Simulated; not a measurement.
# Timings for C4Co: PBE, CCSD(T) and more

C4Co has 5 atoms, and is taken here as neutral and with spin multiplicity 6, which need not be its ground state. A run at the CCSD(T)/def2-TZVPP level (188 basis functions) needed 16 min, on 4 threads of an Arm Neoverse N1, building on an earlier run.

Neighbour distances: Co–C 2.01 to 2.09 Å, C–C 1.31 to 1.35 Å. Single points, computed with an electronic-structure code. Settings: unrestricted; no search from other starts; started from an earlier run. Hardware for each run: 4 threads of an Arm Neoverse N1.

| Method | Basis | Energy (hartree) | Correlation energy (hartree) | Wall time | Notes |
| --- | --- | --- | --- | --- | --- |
| PBE-D4 | def2-TZVP (169 functions) | −1534.54464 | – | 11 s |  |
| r²SCAN-D4 | def2-TZVP (169 functions) | −1534.85984 | – | 27 s |  |
| HF | def2-TZVP (169 functions) | −1532.61621 | – | 29 s |  |
| PBE0-D4 | def2-TZVP (169 functions) | −1534.51897 | – | 19 s |  |
| r²SCANh-D4 | def2-TZVP (169 functions) | −1534.82105 | – | 33 s |  |
| ωB97M-V | def2-TZVP (169 functions) | −1534.79707 | – | 71 s |  |
| MP2 | def2-TZVP (169 functions) | −1533.61712 | −1.00090 | 22 s | 9 frozen orbitals |
| CCSD(T) | def2-TZVPP (188 functions) | −1533.84271 | −1.22243 | 16 min | 9 frozen orbitals |

No ratio to PBE-D4/def2-TZVP is drawn for the higher levels, because of different settings or a start from an earlier run. ⟨S²⟩ of the unrestricted determinant reaches 9.41, against 8.75 for a pure spin state. The T1 diagnostic reaches 0.075, so coupled cluster is less dependable here than usual.

The CCSD(T)/def2-TZVPP run was launched with `dft run in.yaml --threads 4 --pin off --events-out ev --progress --plain --max-ram 8704MiB`.

Times are wall-clock times, each measured once on a shared host, where other jobs can slow it. The times of the program are those of a development build of December 2026. Results belong to these settings; their convergence is not shown here.
